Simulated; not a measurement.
# How long does CCSD(T) take for C4H8O2S2?

C4H8O2S2 (SMILES CSC1OCOCS1) has 16 atoms, and is taken here as neutral and with spin multiplicity 1. A run at the CCSD(T)/def2-SVP level (160 basis functions) needed 53 s, on 4 threads of an Arm Neoverse V1. Every run below took under a minute.

Neighbour distances: C–S 1.82 to 1.86 Å, C–O 1.39 to 1.41 Å, C–H 1.10 to 1.11 Å. Single points, run with an electronic-structure code. Each run used 4 threads of an Arm Neoverse V1.

| Method | Basis | Energy (hartree) | Correlation energy (hartree) | Wall time | Notes |
| --- | --- | --- | --- | --- | --- |
| MP2 | def2-TZVPP (382 functions) | −1102.51802 | −1.49924 | 13 s | 16 frozen orbitals |
| CCSD(T) | def2-SVP (160 functions) | −1101.67717 | −1.29520 | 53 s | 16 frozen orbitals |

No cost ratio is given, since the runs differ in settings.

Another geometry was used too. Neighbour distances: C–S 1.81 to 1.85 Å, C–O 1.37 to 1.40 Å, C–H 1.09 to 1.11 Å. Single point, run with an electronic-structure code. Settings: def2-SVP (160 functions); no search from other starts. r²SCAN-D4 took 2.6 s on 4 threads of an Arm Neoverse V1. Result: energy −1103.34101 hartree.

The CCSD(T)/def2-SVP run was launched with `dft run input.yaml --threads 4 --pin off --max-ram 7830MiB --events-out events.jsonl --progress --plain --runs-dir runs`.

Each time is the wall time of a single run on a shared host, where other jobs can slow it. The program was a development build of December 2026, and later builds may differ in speed. Unless noted, its times include a search for a lower state from other starts. The results hold for the settings shown, and need not be converged.
